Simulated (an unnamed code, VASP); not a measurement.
# Cs3OCl: results and run times by method

The system is a crystal of composition Cs3OCl. A relaxation of cell and atoms at the r²SCAN level (5 atoms, 3×3×3 k mesh) finished in 23 s in the unnamed code, on 1 thread of an Arm Neoverse V2.

Starting cell: 5 atoms, space group Pm-3m, edges of 5.505 Å, angles of 90°, 33.37 Å³ per atom. Relaxation of cell and atoms, run with the unnamed code. Settings: plane waves to 500 eV with PAW; a 3×3×3 k mesh; no spin polarisation. r²SCAN took 23 s on 1 thread of an Arm Neoverse V2. Result: relaxed volume 37.71 Å³/atom, gap 0.80 eV.

Another cell: 5 atoms, space group Pm-3m, edges of 5.663 Å, angles of 90°, 36.33 Å³ per atom. Single point, run with VASP 6.6.1. Settings: plane waves to 520 eV with PAW (Cl, Cs_sv, O); a 4×4×4 k mesh; no spin polarisation; PBEsol. Result: gap 0.33 eV, pressure 0.3 GPa.

The r²SCAN run was launched with `dft run input.yaml --threads 1 --pin off --max-ram 2560MiB --backend cpu --events-out ev --progress --plain --runs-dir out`.

Times are wall-clock times, each measured once on a shared host, where other jobs can slow it. The unnamed code was a development build of December 2026, and later builds may differ in speed. Gaps are read on the k mesh, which can miss the band edges. The results hold for the settings shown, and need not be converged.
